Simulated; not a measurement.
# Mg2F2: results and run times by method

Mg2F2 has 4 atoms, and is taken here with a charge of +1 and with spin multiplicity 4, which need not be its ground state. A run at the CCSD(T)/def2-TZVPP level (126 basis functions) needed 39 s, on 4 threads of an Intel Xeon at 2.5 GHz, building on an earlier run. Every run below took under a minute.

Neighbour distances: Mg–F 2.12 Å. Single points, run with an electronic-structure code. Settings: unrestricted; no search from other starts. Each run used 4 threads of an Intel Xeon at 2.5 GHz.

| Method | Basis | Energy (hartree) | Correlation energy (hartree) | Wall time | Notes |
| --- | --- | --- | --- | --- | --- |
| PBE-D4 | def2-TZVP (126 functions) | −599.23116 | – | 2.9 s | started from an earlier run |
| r²SCAN-D4 | def2-TZVP (126 functions) | −599.53285 | – | 5.0 s | started from an earlier run |
| HF | STO-3G (28 functions) | −590.14525 | – | 0.66 s |  |
| HSE06-D4 | def2-TZVP (126 functions) | −599.23682 | – | 4.3 s | started from an earlier run |
| r²SCANh-D4 | def2-TZVP (126 functions) | −599.51347 | – | 6.0 s | started from an earlier run |
| ωB97X-V | def2-TZVP (126 functions) | −599.50442 | – | 9.0 s | started from an earlier run |
| PBE-QIDH | def2-TZVP (126 functions) | −599.14910 | – | 4.9 s | 4 frozen orbitals; started from an earlier run |
| MP2 | def2-TZVP (126 functions) | −598.77753 | −0.82916 | 4.8 s | 4 frozen orbitals; started from an earlier run |
| RPA@PBE | def2-TZVP (126 functions) | −599.21887 | −1.31769 | 4.5 s | 4 frozen orbitals; started from an earlier run |
| CCSD(T) | def2-TZVPP (126 functions) | −598.82612 | −0.87775 | 39 s | 4 frozen orbitals; started from an earlier run |

No ratio to PBE-D4/def2-TZVP is drawn for the higher levels, because of different settings or a start from an earlier run.

The CCSD(T)/def2-TZVPP run was launched with `dft run in.yaml --threads 4 --pin off --events-out ev --progress --plain --max-ram 3916MiB`.

Each time is the wall time of a single run on a host shared with other jobs, which makes it rough. The times of the program are those of a development build of December 2026. The results hold for the settings shown, and need not be converged.
